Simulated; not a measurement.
# CFSi2 at 4 levels of theory: results, times and hardware

CFSi2 (SMILES FC1=[Si]=[Si]1) has 4 atoms, and is taken here as neutral and with spin multiplicity 2. A run at the MP2/def2-TZVPP level (146 basis functions) took 58 s, on 1 thread of an AMD EPYC (Zen 3). Every run below took under a minute.

Neighbour distances: Si–Si 2.41 Å, Si–C 1.75 to 1.87 Å, C–F 1.33 Å. Single points, computed with an electronic-structure code. Settings: unrestricted. Each one ran with 1 thread of an AMD EPYC (Zen 3).
- PBE0 (def2-TZVPD, 163 functions; also forces): 37 s; energy −716.50234 hartree, dipole 0.94 D
- MP2 (def2-TZVPP, 146 functions; 12 frozen orbitals): 58 s; energy −715.69532 hartree, correlation energy −0.58018 hartree
- CCSD(T) (def2-SVP, 64 functions; 12 frozen orbitals): 31 s; energy −715.24805 hartree, correlation energy −0.50741 hartree

No ratio to PBE0/def2-TZVPD is drawn for MP2/def2-TZVPP or CCSD(T)/def2-SVP, since the runs differ in settings. A busy host probably lengthened the runs of MP2/def2-TZVPP and CCSD(T)/def2-SVP.

Another geometry was used too. Neighbour distances: Si–Si 2.40 Å, Si–C 1.82 Å, C–F 1.39 Å. Single point, computed with an electronic-structure code. Settings: def2-SVP (64 functions); unrestricted; no search from other starts. r²SCAN-D4 took 6.6 s on 1 thread of an AMD EPYC (Zen 3). Result: energy −716.39671 hartree.

The MP2/def2-TZVPP run was launched with `dft run input.yaml --threads 1 --pin off --max-ram 2610MiB --events-out events.jsonl --progress --plain --runs-dir runs`.

Times are wall-clock times, each measured once on a host shared with other jobs, which makes it rough. The times of the program are those of a development build of December 2026. Unless noted, its times include a search for a lower state from other starts. The results hold for the settings shown, and need not be converged.
